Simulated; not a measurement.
# How long does PBE0 take for In2P?

In2P has 3 atoms, and is taken here with a charge of −1 and with spin multiplicity 3, which need not be its ground state. A run at the PBE0-D4/def2-TZVPD level (155 basis functions) needed 11 s, on 4 threads of an Arm Neoverse V1. Every run below took under a minute.

Neighbour distances: In–P 2.57 Å. Single points, computed with an electronic-structure code. Settings: def2-TZVPD (155 functions); unrestricted; no search from other starts; core potential. Hardware for each run: 4 threads of an Arm Neoverse V1.
- PBE-D4 (started from an earlier run): 9.5 s; energy −721.53792 hartree
- r²SCAN-D4 (started from an earlier run): 17 s; energy −721.79155 hartree
- PBE0-D4: 11 s; energy −721.54972 hartree

No ratio to PBE-D4 is drawn for r²SCAN-D4 or PBE0-D4, because of different settings or a start from an earlier run. The highest filled level lies above zero in at least one run, where the extra charge is then held only by the finite basis.

The PBE0-D4 run was launched with `dft run in.yaml --threads 4 --pin off --events-out ev --progress --plain --max-ram 3916MiB`.

Each time is the wall time of a single run on a shared host, where other jobs can slow it. The times of the program are those of a development build of December 2026. The results hold for the settings shown, and need not be converged.
